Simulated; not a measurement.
# Timings for CH6AlGaSn: HF and r²SCAN

CH6AlGaSn has 10 atoms, and is taken here as neutral and with spin multiplicity 1. A run at the r²SCAN-D4/def2-SVP level (120 basis functions) finished in 3.9 s, on 2 threads of an Arm Neoverse V1. Every run below took under ten seconds.

Neighbour distances include: Al–Sn 2.89 Å, Ga–C 2.14 Å, Al–C 1.97 Å, Al–H 1.72 to 1.73 Å. No bond of normal length joins CH5AlGaSn and H, which come within 2.16 Å. Single points, run with an electronic-structure code. Each one ran with 2 threads of an Arm Neoverse V1.

| Method | Basis | Energy (hartree) | Wall time | Notes |
| --- | --- | --- | --- | --- |
| r²SCAN-D4 | def2-SVP (120 functions) | −2422.83874 | 3.9 s | no search from other starts; core potential |
| HF | STO-3G (65 functions) | −8143.72333 | 7.2 s |  |

No cost ratio is given, since the runs differ in settings.

The r²SCAN-D4/def2-SVP run was launched with `dft run input.yaml --threads 2 --pin off --max-ram 4350MiB --events-out events.jsonl --progress --plain --runs-dir runs`.

Each time is the wall time of a single run on a shared host, where other jobs can slow it. The times of the program are those of a development build of December 2026. Unless noted, its times include a search for a lower state from other starts. The results hold for the settings shown, and need not be converged.
